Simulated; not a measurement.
# C4H6B2: results and run times by method

C4H6B2 (SMILES BC1=CBC=C1) has 12 atoms, and is taken here as neutral and with spin multiplicity 1. A run at the CCSD(T)/def2-SVP level (114 basis functions) needed 8.4 s, on 2 threads of an Intel Xeon Platinum 8375C (Ice Lake). Every run below took under ten seconds.

Neighbour distances: C–C 1.36 to 1.53 Å, B–C 1.55 to 1.61 Å, C–H 1.10 Å, B–H 1.21 to 1.22 Å. Single points, run with an electronic-structure code. Each run used 2 threads of an Intel Xeon Platinum 8375C (Ice Lake).

| Method | Basis | Energy (hartree) | Correlation energy (hartree) | Wall time | Notes |
| --- | --- | --- | --- | --- | --- |
| MP2 | def2-TZVPP (270 functions) | −205.14142 | −0.81075 | 7.2 s | 6 frozen orbitals |
| CCSD(T) | def2-SVP (114 functions) | −204.86772 | −0.75718 | 8.4 s | 6 frozen orbitals |

No ratio is drawn from the two times, since the runs differ in settings.

Another geometry was used too. Neighbour distances: C–C 1.34 to 1.50 Å, B–C 1.54 to 1.58 Å, C–H 1.08 Å, B–H 1.17 Å. Single point, computed with an electronic-structure code. Settings: def2-SVP (114 functions); no search from other starts. r²SCAN-D4 took 1.4 s on 2 threads of an Intel Xeon Platinum 8375C (Ice Lake). Result: energy −205.35407 hartree, HOMO–LUMO gap 1.74 eV.

The CCSD(T)/def2-SVP run was launched with `dft run input.yaml --threads 2 --pin off --max-ram 5220MiB --events-out events.jsonl --progress --plain --runs-dir runs`.

Times are wall-clock times, each measured once on a shared host, where other jobs can slow it. The program was a development build of December 2026, and later builds may differ in speed. Unless noted, its times include a search for a lower state from other starts. Results belong to these settings; their convergence is not shown here.
